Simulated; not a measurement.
Na3Tl: results and run times by method

The system is a crystal of composition Na3Tl. A run at the r²SCAN level (8 atoms, 7×7×4 k mesh) finished in 2.4 min, on 1 thread of an Intel Xeon Platinum 8488C (Sapphire Rapids), building on an earlier run. Every run below took under five minutes.

Starting cell: 8 atoms, space group P6_3/mmc, edges of 6.946, 6.946 and 5.714 Å, angles of 90°, 90° and 120°, 29.84 Å³ per atom. Relaxation of cell and atoms, run with an electronic-structure code. Settings: plane waves to 420 eV with PAW; a 6×6×8 k mesh; no spin polarisation. PBE took 99 s on 1 thread of an Arm Neoverse V1. Result: relaxed volume 31.18 Å³/atom, no gap.

Another cell: 8 atoms, space group P6_3/mmc, edges of 5.473, 5.473 and 9.700 Å, angles of 90°, 90° and 120°, 31.46 Å³ per atom. Single point with forces, stress, bands on a path, DOS, Bader charges, populations and fields on a grid, computed with an electronic-structure code. Settings: plane waves to 500 eV with PAW; a 7×7×4 k mesh; no spin polarisation; started from an earlier run. r²SCAN took 2.4 min on 1 thread of an Intel Xeon Platinum 8488C (Sapphire Rapids). Result: no gap, pressure 0.3 GPa, largest force 0.085 eV/Å.

The r²SCAN run was launched with:
    dft run input.yaml --threads 1 --pin off --max-ram 2560MiB --backend cpu --events-out ev --progress --plain --runs-dir out

Each time is the wall time of a single run on a host shared with other jobs, which makes it rough. The program was a development build of December 2026, and later builds may differ in speed. The results hold for the settings shown, and need not be converged.
